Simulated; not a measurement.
# Timings for Na2S: PBE and r²SCAN

The system is a crystal of composition Na2S. A run at the r²SCAN level (12 atoms, 4×7×4 k mesh) finished in 65 s, on 1 thread of an Arm Neoverse V2. Every run below took under five minutes.

Cell: 12 atoms, space group Pnma, edges of 7.064, 4.293 and 8.311 Å, angles of 90°, 21.00 Å³ per atom. Single points with forces and stress, computed with an electronic-structure code. Settings: no spin polarisation. Each one ran with 1 thread of an Arm Neoverse V2.
- PBE (plane waves to 420 eV with PAW; 4×4×2 mesh): 11 s; gap 2.26 eV, pressure 1.1 GPa, largest force 0.019 eV/Å
- r²SCAN (plane waves to 500 eV with PAW; 4×7×4 mesh; also populations and field gradients): 65 s; gap 2.92 eV, pressure 0.2 GPa, largest force 0.020 eV/Å

No cost ratio is given, since the runs differ in settings.

Starting cell: 12 atoms, space group Pnma, edges of 7.079, 4.279 and 8.333 Å, angles of 90°, 21.03 Å³ per atom. Relaxation of cell and atoms, computed with an electronic-structure code. Settings: plane waves to 500 eV with PAW; a 4×6×4 k mesh; no spin polarisation. r²SCAN+rVV10 took 28 s on one NVIDIA H100 GPU and 2 threads of an AMD EPYC 7R13 (Zen 3). Result: relaxed volume 20.82 Å³/atom, gap 2.89 eV.

The r²SCAN run was launched with `dft run input.yaml --threads 1 --pin off --max-ram 2560MiB --backend cpu --events-out ev --progress --plain --runs-dir out`.

Each time is the wall time of a single run on a shared host, where other jobs can slow it. Other jobs may have used the GPU too. The times of the program are those of a development build of December 2026. Gaps are read on the k mesh, which can miss the band edges. Results belong to these settings; their convergence is not shown here.
